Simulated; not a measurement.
# What PBEsol and HSE06 cost for NiSi31C32

The system is a supercell of composition NiSi31C32 with a charge of +1 per cell. A run at the HSE06 level (64 atoms, 1×1×1 shifted k mesh) needed 6.6 min, on 7 threads of an Arm Neoverse V2. Every run below took under ten minutes.

Cell: 64 atoms, edges of 8.714 Å, angles of 90°, 10.34 Å³ per atom. Single point with forces, populations and analysis of states, computed with an electronic-structure code. Settings: plane waves to 420 eV with PAW; a 1×1×1 shifted k mesh; spin-polarised; symmetry off. HSE06 took 6.6 min on 7 threads of an Arm Neoverse V2. Result: largest force 0.208 eV/Å.

At one k point in this cell, the results of HSE06 may be off.

Starting cell: 64 atoms, edges of 8.714 Å, angles of 90°, 10.34 Å³ per atom. Its atoms' positions may differ from those above. Relaxation of the atoms, computed with an electronic-structure code. Further output: populations. Settings: plane waves to 420 eV with PAW; a 1×1×1 shifted k mesh; spin-polarised; symmetry off. PBEsol took 63 s on 7 threads of an Arm Neoverse V2. Result: gap 0.45 eV, net moment 1.00 μB.

The HSE06 run was launched with `dft run in.yaml --threads 7 --pin off --max-ram 26600MiB --runs-dir r --events-out ev --progress --plain`.

Each time is the wall time of a single run on a host shared with other jobs, which makes it rough. The times of the program are those of a development build of December 2026. With spin, its times can include a search for a lower state. Gaps lie between the cell's highest filled and lowest empty level on the k mesh. The 1×1×1 mesh is coarse, and a denser one would cost more. The results hold for the settings shown, and need not be converged.
